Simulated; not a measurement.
# What PBE and CCSD(T) cost for CH5BFSi

CH5BFSi has 9 atoms, and is taken here with a charge of +1 and with spin multiplicity 1. A run at the CCSD(T)/def2-TZVPP level (205 basis functions) needed 3.0 min, on 2 threads of an AMD EPYC 7571. Every run below took under five minutes.

Neighbour distances include: Si–C 1.86 Å, B–Si 2.00 Å, C–F 1.36 Å, Si–H 1.48 Å. Single points, run with an electronic-structure code. Settings: def2-TZVPP (205 functions). Each run used 2 threads of an AMD EPYC 7571.

| Method | Energy (hartree) | Correlation energy (hartree) | HOMO–LUMO gap (eV) | Wall time | Notes |
| --- | --- | --- | --- | --- | --- |
| PBE-D4 | −454.65874 | – | – | 6.5 s |  |
| r²SCAN-D4 | −454.88648 | – | – | 12 s |  |
| B3LYP-D4 | −455.04142 | – | – | 10 s |  |
| PBE0-D4 | −454.69890 | – | 5.61 | 9.5 s |  |
| ωB97M-V | −454.91361 | – | – | 23 s |  |
| CCSD(T) | −454.24207 | −0.66862 | – | 3.0 min | 8 frozen orbitals |

At the same numerical settings on the same kind of machine, r²SCAN-D4 took about 1.8 times as long as PBE-D4, ωB97M-V about 3.5 times and CCSD(T) about 27 times.

The CCSD(T) run was launched with `dft run in.yaml --threads 2 --pin off --events-out ev --progress --plain --max-ram 4352MiB`.

Each time is the wall time of a single run on a host shared with other jobs, which makes it rough. The program was a development build of December 2026, and later builds may differ in speed. Unless noted, its times include a search for a lower state from other starts. Results belong to these settings; their convergence is not shown here.
